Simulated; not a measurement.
# Timings for YPtO3: PBE and r²SCAN

The system is a crystal of composition YPtO3. A run at the r²SCAN level (5 atoms, 10×10×10 k mesh) finished in 24 s, on 1 thread of an Intel Xeon at 2.5 GHz (Skylake/Cascade Lake). Every run below took under a minute.

Cell: 5 atoms, space group Pm-3m, edges of 4.030 Å, angles of 90°, 13.09 Å³ per atom. Single points with forces and stress, computed with an electronic-structure code. Settings: a 10×10×10 k mesh; no spin polarisation. Each run used 1 thread of an Intel Xeon at 2.5 GHz (Skylake/Cascade Lake).

| Method | Basis | Gap (eV) | Pressure (GPa) | Wall time | Notes |
| --- | --- | --- | --- | --- | --- |
| PBE+U | PAW, 420 eV | none | 1.0 | 24 s | U = 4 eV on Pt; also fields on a grid |
| r²SCAN | PAW, 500 eV | none | −4.2 | 24 s |  |

No cost ratio is given, since the runs differ in settings.

The r²SCAN run was launched with `dft run input.yaml --threads 1 --pin off --max-ram 2560MiB --backend cpu --events-out ev --progress --plain --runs-dir out`.

Each time is the wall time of a single run on a host shared with other jobs, which makes it rough. The program was a development build of December 2026, and later builds may differ in speed. The results hold for the settings shown, and need not be converged.
